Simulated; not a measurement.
# How long does CCSD(T) take for C2H6OSiZn?

C2H6OSiZn (SMILES [CH3][Zn][CH]1O[SiH2]1) has 11 atoms, and is taken here as neutral and with spin multiplicity 1. A run at the CCSD(T)/def2-TZVPP level (283 basis functions) needed 5.9 min, on 4 threads of an Arm Neoverse V2.

Neighbour distances include: Zn–C 1.94 Å, Si–O 1.66 Å, Si–C 1.81 Å, C–O 1.51 Å. Single points, run with an electronic-structure code. Hardware for each run: 4 threads of an Arm Neoverse V2.

| Method | Basis | Energy (hartree) | Correlation energy (hartree) | HOMO–LUMO gap (eV) | Dipole (D) | Wall time | Notes |
| --- | --- | --- | --- | --- | --- | --- | --- |
| BLYP-D4 | def2-TZVPP (283 functions) | −2224.02015 | – | 4.08 | – | 2.9 s |  |
| revPBE-D4 | def2-TZVPP (283 functions) | −2223.77058 | – | 4.17 | – | 2.9 s |  |
| B97M-V | def2-TZVPP (283 functions) | −2223.52094 | – | 4.54 | – | 13 s |  |
| r²SCAN-D4 | def2-TZVPP (283 functions) | −2223.84950 | – | 4.66 | 1.64 | 7.5 s | also forces |
| HSE06-D4 | def2-TZVPP (283 functions) | −2223.41033 | – | 5.39 | – | 5.5 s |  |
| PBE0-D4 | def2-TZVPP (283 functions) | −2223.42715 | – | 6.15 | – | 4.8 s |  |
| ωB97X-V | def2-TZVPP (283 functions) | −2223.70791 | – | 10.28 | – | 12 s |  |
| B2PLYP | def2-TZVPP (283 functions) | −2223.44790 | – | – | – | 8.0 s | 17 frozen orbitals |
| MP2 | def2-QZVPP (521 functions) | −2222.21016 | −1.30578 | – | – | 31 s | 17 frozen orbitals |
| RPA@PBE | def2-TZVPP (283 functions) | −2222.56659 | −1.80886 | – | – | 7.5 s | 17 frozen orbitals |
| CCSD(T) | def2-TZVPP (283 functions) | −2222.09653 | −1.25012 | – | – | 5.9 min | 17 frozen orbitals |

With matching settings and hardware, B2PLYP/def2-TZVPP took about 2.8 times as long as BLYP-D4/def2-TZVPP, RPA@PBE/def2-TZVPP about 2.6 times and CCSD(T)/def2-TZVPP about 120 times. No ratio to BLYP-D4/def2-TZVPP is drawn for r²SCAN-D4/def2-TZVPP or MP2/def2-QZVPP, since the runs differ in settings.

The CCSD(T)/def2-TZVPP run was launched with `dft run in.yaml --threads 4 --pin off --events-out ev --progress --plain --max-ram 10444MiB`.

Times are wall-clock times, each measured once on a shared host, where other jobs can slow it. The times of the program are those of a development build of December 2026. Unless noted, its times include a search for a lower state from other starts. The results hold for the settings shown, and need not be converged.
